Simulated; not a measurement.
# The cost of calculations on C2H7BGeSi

C2H7BGeSi (SMILES B[SiH2][GeH2][C]#C) has 12 atoms, and is taken here as neutral and with spin multiplicity 1. A run at the CCSD(T)/def2-SVP level (127 basis functions) finished in 36 s, on 2 threads of an Intel Xeon at 2.5 GHz (Skylake/Cascade Lake). Every run below took under a minute.

Neighbour distances include: Ge–Si 2.40 Å, Ge–C 1.90 Å, B–Si 1.99 Å, C–C 1.22 Å. Single points, computed with an electronic-structure code. Each run used 2 threads of an Intel Xeon at 2.5 GHz (Skylake/Cascade Lake).

| Method | Basis | Energy (hartree) | Correlation energy (hartree) | Wall time | Notes |
| --- | --- | --- | --- | --- | --- |
| MP2 | def2-TZVPP (281 functions) | −2469.53128 | −0.78512 | 26 s | 17 frozen orbitals |
| CCSD(T) | def2-SVP (127 functions) | −2469.00677 | −0.74285 | 36 s | 17 frozen orbitals |

No cost ratio is given, since the runs differ in settings.

Another geometry was used too. Neighbour distances include: Ge–Si 2.38 Å, Ge–C 1.90 Å, B–Si 1.94 Å, C–C 1.20 Å. Single point, run with an electronic-structure code. Settings: def2-SVP (127 functions); no search from other starts. r²SCAN-D4 took 9.8 s on 2 threads of an Intel Xeon at 2.5 GHz (Skylake/Cascade Lake). Result: energy −2471.11742 hartree, HOMO–LUMO gap 3.49 eV.

The CCSD(T)/def2-SVP run was launched with `dft run input.yaml --threads 2 --pin off --max-ram 5220MiB --events-out events.jsonl --progress --plain --runs-dir runs`.

Times are wall-clock times, each measured once on a host shared with other jobs, which makes it rough. The program was a development build of December 2026, and later builds may differ in speed. Unless noted, its times include a search for a lower state from other starts. Results belong to these settings; their convergence is not shown here.
